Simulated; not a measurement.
# Timings for C2H7AlBF: PBE, CCSD(T) and more

C2H7AlBF has 12 atoms, and is taken here as neutral and with spin multiplicity 1. A run at the CCSD(T)/def2-TZVPP level (264 basis functions) finished in 2.2 min, on 4 threads of an Arm Neoverse V2.

Neighbour distances include: Al–F 1.66 Å, Al–C 1.96 Å, C–C 1.54 Å, B–C 1.54 Å. Single points, computed with an electronic-structure code. Each one ran with 4 threads of an Arm Neoverse V2.

| Method | Basis | Energy (hartree) | Correlation energy (hartree) | HOMO–LUMO gap (eV) | Dipole (D) | Wall time | Notes |
| --- | --- | --- | --- | --- | --- | --- | --- |
| PBE-D4 | def2-TZVPP (264 functions) | −447.29297 | – | 3.38 | 2.80 | 2.3 s | also forces |
| r²SCAN-D4 | def2-TZVPP (264 functions) | −447.54795 | – | 4.01 | 2.80 | 4.4 s | also forces |
| PBE0-D4 | def2-TZVPP (264 functions) | −447.34088 | – | 5.65 | – | 2.6 s |  |
| ωB97M-V | def2-TZVPP (264 functions) | −447.57911 | – | 9.79 | 2.77 | 10 s | also forces |
| ωB97X-V | def2-TZVPP (264 functions) | −447.58444 | – | 10.22 | – | 7.5 s |  |
| B2PLYP | def2-TZVPP (264 functions) | −447.41019 | – | – | – | 4.5 s | 9 frozen orbitals |
| MP2 | def2-QZVPP (508 functions) | −446.85334 | −0.84201 | – | – | 21 s | 9 frozen orbitals |
| CCSD(T) | def2-TZVPP (264 functions) | −446.85084 | −0.85683 | – | – | 2.2 min | 9 frozen orbitals |

At the same numerical settings on the same kind of machine, r²SCAN-D4/def2-TZVPP took about 1.9 times as long as PBE-D4/def2-TZVPP, and ωB97M-V/def2-TZVPP about 4.3 times. No ratio to PBE-D4/def2-TZVPP is drawn for the other higher levels, since the runs differ in settings.

The CCSD(T)/def2-TZVPP run was launched with `dft run in.yaml --threads 4 --pin off --events-out ev --progress --plain --max-ram 10444MiB`.

Each time is the wall time of a single run on a host shared with other jobs, which makes it rough. The program was a development build of December 2026, and later builds may differ in speed. Unless noted, its times include a search for a lower state from other starts. The results hold for the settings shown, and need not be converged.
